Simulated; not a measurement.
How long does RPA@PBE take for Os4?

Os4 has 4 atoms, and is taken here as neutral and with spin multiplicity 3, which need not be its ground state. A run at the RPA@PBE/def2-TZVP level (160 basis functions) needed 16 s, on 4 threads of an Arm Neoverse V1, building on an earlier run.

Neighbour distances: Os–Os 2.30 to 3.01 Å. Single points, computed with an electronic-structure code. Settings: def2-TZVP (160 functions); unrestricted; no search from other starts; core potential; started from an earlier run. Hardware for each run: 4 threads of an Arm Neoverse V1.

Method     Energy (hartree)  Correlation energy (hartree)  Wall time  Notes
PBE-D4     −362.89565        –                             12 s
r²SCAN-D4  −362.83694        –                             19 s
BHLYP-D4   −361.94302        –                             38 s
PBE0-D4    −362.56983        –                             24 s
ωB97M-V    −362.13898        –                             2.5 min
B2PLYP     −361.97924        –                             39 s       no frozen orbitals
MP2        −360.91272        −1.70466                      17 s       no frozen orbitals
RPA@PBE    −361.41453        −2.53761                      16 s       no frozen orbitals

No ratio to PBE-D4 is drawn for the higher levels, because of a start from an earlier run. ⟨S²⟩ of the unrestricted determinant reaches 6.92, against 2.00 for a pure spin state.

The RPA@PBE run was launched with:
    dft run in.yaml --threads 4 --pin off --events-out ev --progress --plain --max-ram 3916MiB

Times are wall-clock times, each measured once on a shared host, where other jobs can slow it. The program was a development build of December 2026, and later builds may differ in speed. Results belong to these settings; their convergence is not shown here.
